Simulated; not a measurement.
# How long does BCCD(T) take for BSnSiH4F?

BSnSiH4F (SMILES F[B]1[SiH2][SnH2]1) has 8 atoms, and is taken here as neutral and with spin multiplicity 3, which need not be its ground state. A run at the BCCD(T)/def2-SVPD level (131 basis functions) needed 2.0 min, on 2 threads of an Arm Neoverse V2. Every run below took under five minutes.

Neighbour distances include: Sn–Si 2.68 Å, B–Sn 2.24 Å, B–Si 1.94 Å, B–F 1.31 Å. Single points, computed with an electronic-structure code. Settings: unrestricted. Each run used 2 threads of an Arm Neoverse V2.
- SVWN5 (def2-TZVPD, 212 functions; no search from other starts; core potential): 11 s; energy −628.41640 hartree
- B2PLYP (x2c-TZVPPall, 220 functions; 25 frozen orbitals; also forces): 91 s; energy −6593.06554 hartree
- BCCD(T) (def2-SVPD, 131 functions; 11 frozen orbitals; no search from other starts; density fitting; core potential): 2.0 min; energy −628.96479 hartree, correlation energy −0.54987 hartree

No ratio to SVWN5/def2-TZVPD is drawn for B2PLYP/x2c-TZVPPall or BCCD(T)/def2-SVPD, since the runs differ in settings.

The BCCD(T)/def2-SVPD run was launched with `dft run in.yaml --threads 2 --pin off --events-out ev --progress --plain --max-ram 4352MiB`.

Times are wall-clock times, each measured once on a shared host, where other jobs can slow it. The times of the program are those of a development build of December 2026. Unless noted, its times include a search for a lower state from other starts. Results belong to these settings; their convergence is not shown here.
